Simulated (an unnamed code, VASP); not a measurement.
How long does r²SCAN take for Ti4Al12?

The system is a slab of composition Ti4Al12. A relaxation of the atoms at the r²SCAN level (16 atoms, 10×8×1 k mesh) needed 5.1 min in the unnamed code, on 2 threads of an Intel Xeon 6975P-C (Granite Rapids).

Cell: 16 atoms, edges of 5.594, 3.956 and 25.790 Å, angles of 90°. Single point with forces and stress, computed with VASP 6.6.1. Settings: plane waves to 520 eV with PAW (Al, Ti_sv); a 3×4×1 k mesh; no spin polarisation; LDA. Result: no gap, largest force 0.022 eV/Å.

Another structure of this composition, at the start: 16 atoms, edges of 3.824, 5.064 and 28.094 Å, angles of 90°, 90° and 112.2°. Relaxation of the atoms, computed with the unnamed code. Settings: plane waves to 500 eV with PAW; a 10×8×1 k mesh; no spin polarisation. r²SCAN took 5.1 min on 2 threads of an Intel Xeon 6975P-C (Granite Rapids). Result: no gap.

The r²SCAN run was launched with:
    dft run input.yaml --threads 2 --pin off --max-ram 5120MiB --backend cpu --events-out ev --progress --plain --runs-dir out

Times are wall-clock times, each measured once on a shared host, where other jobs can slow it. The times of the unnamed code are those of a development build of December 2026. The results hold for the settings shown, and need not be converged.
